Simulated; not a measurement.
# C2H10BNSi: results and run times by method

C2H10BNSi (SMILES CBN(C)[SiH3]) has 15 atoms, and is taken here as neutral and with spin multiplicity 1. A run at the CCSD(T)/def2-TZVPP level (306 basis functions) finished in 9.7 min, on 4 threads of an AMD EPYC 7B13 (Zen 3). Every run below took under ten minutes.

Neighbour distances include: Si–N 1.75 Å, C–N 1.46 Å, B–N 1.41 Å, B–C 1.57 Å. Single points, computed with an electronic-structure code. Hardware for each run: 4 threads of an AMD EPYC 7B13 (Zen 3).

| Method | Basis | Energy (hartree) | Correlation energy (hartree) | HOMO–LUMO gap (eV) | Dipole (D) | Wall time | Notes |
| --- | --- | --- | --- | --- | --- | --- | --- |
| BLYP-D4 | def2-TZVPP (306 functions) | −451.37445 | – | 5.98 | – | 2.6 s |  |
| revPBE-D4 | def2-TZVPP (306 functions) | −451.36144 | – | 6.01 | – | 2.5 s |  |
| B97M-V | def2-TZVPP (306 functions) | −451.37569 | – | 6.60 | – | 9.0 s |  |
| r²SCAN-D4 | def2-TZVPP (306 functions) | −451.31756 | – | 6.56 | 1.25 | 5.0 s | also forces |
| HSE06-D4 | def2-TZVPP (306 functions) | −451.10840 | – | 7.40 | – | 4.0 s |  |
| PBE0-D4 | def2-TZVPP (306 functions) | −451.12614 | – | 8.18 | – | 3.5 s |  |
| ωB97X-V | def2-TZVPP (306 functions) | −451.35590 | – | 12.55 | – | 8.0 s |  |
| PBE-QIDH | def2-TZVPP (306 functions) | −451.01321 | – | – | – | 6.5 s | 9 frozen orbitals |
| MP2 | def2-QZVPP (598 functions) | −450.61902 | −0.84947 | – | – | 33 s | 9 frozen orbitals |
| RPA@PBE | def2-TZVPP (306 functions) | −451.08815 | −1.39307 | – | – | 6.5 s | 9 frozen orbitals |
| CCSD(T) | def2-TZVPP (306 functions) | −450.64349 | −0.89111 | – | – | 9.7 min | 9 frozen orbitals |

At the same numerical settings on the same kind of machine, PBE-QIDH/def2-TZVPP took about 2.5 times as long as BLYP-D4/def2-TZVPP, RPA@PBE/def2-TZVPP about 2.5 times and CCSD(T)/def2-TZVPP about 220 times. No ratio to BLYP-D4/def2-TZVPP is drawn for r²SCAN-D4/def2-TZVPP or MP2/def2-QZVPP, since the runs differ in settings.

The CCSD(T)/def2-TZVPP run was launched with `dft run in.yaml --threads 4 --pin off --events-out ev --progress --plain --max-ram 10444MiB`.

Each time is the wall time of a single run on a shared host, where other jobs can slow it. The times of the program are those of a development build of December 2026. Unless noted, its times include a search for a lower state from other starts. Results belong to these settings; their convergence is not shown here.
